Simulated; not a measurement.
CH7AlOSi2: results and run times by method

CH7AlOSi2 (SMILES [CH2]1[AlH][O][SiH2][SiH2]1) has 12 atoms, and is taken here as neutral and with spin multiplicity 1. A run at the CCSD(T)/def2-TZVPP level (286 basis functions) took 2.9 min, on 4 threads of an Arm Neoverse V1. Every run below took under five minutes.

Neighbour distances include: Si–Si 2.36 Å, Si–O 1.66 Å, Al–O 1.71 Å, Si–C 1.89 Å. Single points, run with an electronic-structure code. Each run used 4 threads of an Arm Neoverse V1.

Method     Basis                       Energy (hartree)  Correlation energy (hartree)  HOMO–LUMO gap (eV)  Dipole (D)  Wall time  Notes
LDA        def2-TZVPP (286 functions)  −934.81578        –                             4.44                –           1.8 s
BLYP-D4    def2-TZVPP (286 functions)  −939.10809        –                             4.58                –           2.9 s
B97M-V     def2-TZVPP (286 functions)  −938.90977        –                             5.03                –           12 s
r²SCAN-D4  def2-TZVPP (286 functions)  −938.99362        –                             5.17                1.55        6.5 s      also forces
BHLYP-D4   def2-TZVPP (286 functions)  −939.08988        –                             8.34                –           4.3 s
HSE06-D4   def2-TZVPP (286 functions)  −938.62305        –                             5.75                –           4.6 s
PBE0-D4    def2-TZVPP (286 functions)  −938.64917        –                             6.51                –           4.4 s
PBE-QIDH   def2-TZVPP (286 functions)  −938.36829        –                             –                   –           8.0 s      17 frozen orbitals
MP2        def2-QZVPP (534 functions)  −937.58474        −0.78057                      –                   –           29 s       17 frozen orbitals
RPA@PBE    def2-TZVPP (286 functions)  −937.97069        −1.26846                      –                   –           6.5 s      17 frozen orbitals
CCSD(T)    def2-TZVPP (286 functions)  −937.58370        −0.81046                      –                   –           2.9 min    17 frozen orbitals

With matching settings and hardware, PBE-QIDH/def2-TZVPP took about 4.6 times as long as LDA/def2-TZVPP, RPA@PBE/def2-TZVPP about 3.7 times and CCSD(T)/def2-TZVPP about 100 times. No ratio to LDA/def2-TZVPP is drawn for r²SCAN-D4/def2-TZVPP or MP2/def2-QZVPP, since the runs differ in settings.

Times are wall-clock times, each measured once on a shared host, where other jobs can slow it. The times of the program are those of a development build of December 2026. Unless noted, its times include a search for a lower state from other starts. Results belong to these settings; their convergence is not shown here.
